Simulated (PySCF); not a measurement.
# How long does CCSD(T) take for TiH2OI4?

TiH2OI4 has 8 atoms, and is taken here as neutral and with spin multiplicity 1. A run at the CCSD(T)/def2-SVP level (159 basis functions) took 13 min in PySCF, on 2 threads of an Intel Xeon 6975P-C (Granite Rapids).

Neighbour distances: Ti–I 2.53 to 3.39 Å, Ti–O 1.88 Å, I–H 1.81 Å, O–H 0.96 Å. The geometry comes from a search for a transition state. Single points, computed with PySCF 2.14.0. Settings: density fitting; core potential. Each one ran with 2 threads of an Intel Xeon 6975P-C (Granite Rapids).

| Method | Basis | Energy (hartree) | Correlation energy (hartree) | HOMO–LUMO gap (eV) | Dipole (D) | Wall time | Notes |
| --- | --- | --- | --- | --- | --- | --- | --- |
| PBE-D4 | def2-TZVPP (323 functions) | −2116.67820 | – | 1.49 | 2.81 | 94 s |  |
| SVWN5 | def2-TZVPP (323 functions) | −2112.83836 | – | 1.43 | 2.85 | 64 s |  |
| r²SCAN-D4 | def2-TZVPP (323 functions) | −2117.41142 | – | 1.71 | 2.95 | 83 s |  |
| B3LYP-D4 | def2-TZVPP (323 functions) | −2117.40760 | – | 2.87 | 2.96 | 39 s |  |
| PBE0-D4 | def2-TZVPP (323 functions) | −2116.76926 | – | 3.29 | 2.98 | 35 s |  |
| ωB97M-V | def2-TZVPP (323 functions) | −2116.81503 | – | 7.18 | 3.14 | 2.4 min |  |
| B2PLYP | def2-TZVPP (323 functions) | −2116.12201 | – | – | – | 43 s | 22 frozen orbitals |
| MP2 | def2-TZVPP (323 functions) | −2114.01974 | −2.73984 | – | – | 20 s | 22 frozen orbitals |
| CCSD(T) | def2-SVP (159 functions) | −2112.11798 | −1.09766 | – | – | 13 min | 22 frozen orbitals |

On like hardware and at like settings, ωB97M-V/def2-TZVPP took about 1.5 times as long as PBE-D4/def2-TZVPP, B2PLYP/def2-TZVPP about 0.45 times and MP2/def2-TZVPP about 0.21 times. A ratio under one can come from fewer iterations or a quieter host. No ratio to PBE-D4/def2-TZVPP is drawn for CCSD(T)/def2-SVP, since the runs differ in settings.

The CCSD(T)/def2-SVP run was launched with `python input.py`.

Each time is the wall time of a single run on a host shared with other jobs, which makes it rough. Results belong to these settings; their convergence is not shown here.
